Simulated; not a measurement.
# Ge63As: results and run times by method

The system is a supercell of composition Ge63As with a charge of +2 per cell. A run at the r²SCAN level (64 atoms, 1×1×1 shifted k mesh) needed 15 s, on one NVIDIA GB300 GPU and 8 threads of an Arm Neoverse V2. Every run below took under a minute.

Cell: 64 atoms, edges of 11.351 Å, angles of 90°, 22.85 Å³ per atom. Single point with forces, populations and analysis of states, computed with an electronic-structure code. Settings: plane waves to 500 eV with PAW; a 1×1×1 shifted k mesh; spin-polarised; symmetry off. r²SCAN took 15 s on one NVIDIA GB300 GPU and 8 threads of an Arm Neoverse V2. Result: gap 0.07 eV, largest force 0.023 eV/Å, net moment 0.94 μB.

Starting cell: 64 atoms, edges of 11.351 Å, angles of 90°, 22.85 Å³ per atom. Its atoms' positions may differ from those above. Relaxation of the atoms, computed with an electronic-structure code. Further output: populations. Settings: plane waves to 420 eV with PAW; a 1×1×1 shifted k mesh; spin-polarised; symmetry off. PBEsol took 12 s on one NVIDIA GB300 GPU and 8 threads of an Arm Neoverse V2. Result: no gap, net moment 0.06 μB.

The r²SCAN run was launched with `dft run in.yaml --threads 8 --pin off --max-ram 118750MiB --runs-dir r --events-out ev --progress --plain --backend cuda --devices 0,`.

Times are wall-clock times, each measured once on a host shared with other jobs, which makes it rough. Other jobs may have used the GPU too. The times of the program are those of a development build of December 2026. With spin, its times can include a search for a lower state. Gaps lie between the cell's highest filled and lowest empty level on the k mesh. The 1×1×1 mesh is coarse, and a denser one would cost more. Some runs may not have reached the lowest state. Results belong to these settings; their convergence is not shown here.
